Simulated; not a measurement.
# Timings for C3H12NO3SiTa: PBE, MP2 and more

C3H12NO3SiTa has 21 atoms, and is taken here as neutral and with spin multiplicity 1. A run at the MP2/def2-TZVP level (366 basis functions) finished in 17 s, on 4 threads of an Arm Neoverse V1, building on an earlier run.

Neighbour distances include: Ta–O 1.91 Å, Ta–N 1.78 Å, Si–N 1.74 Å, Si–C 1.88 Å. Single points, run with an electronic-structure code. Settings: def2-TZVP (366 functions); no search from other starts; core potential; started from an earlier run. Each one ran with 4 threads of an Arm Neoverse V1.
- PBE-D4 (also forces): 9.1 s; energy −748.38586 hartree, HOMO–LUMO gap 5.24 eV, dipole 1.31 D
- r²SCAN-D4: 15 s; energy −748.75889 hartree, HOMO–LUMO gap 5.80 eV
- CAM-B3LYP-D4: 15 s; energy −748.76622 hartree, HOMO–LUMO gap 9.25 eV
- PBE0-D4: 15 s; energy −748.38166 hartree, HOMO–LUMO gap 7.24 eV
- PBE-QIDH (12 frozen orbitals): 25 s; energy −748.11247 hartree
- MP2 (12 frozen orbitals): 17 s; energy −747.33433 hartree, correlation energy −1.91925 hartree

No ratio to PBE-D4 is drawn for the higher levels, since the runs differ in settings.

The MP2 run was launched with `dft run in.yaml --threads 4 --pin off --events-out ev --progress --plain --max-ram 6963MiB`.

Times are wall-clock times, each measured once on a host shared with other jobs, which makes it rough. The times of the program are those of a development build of December 2026. The results hold for the settings shown, and need not be converged.
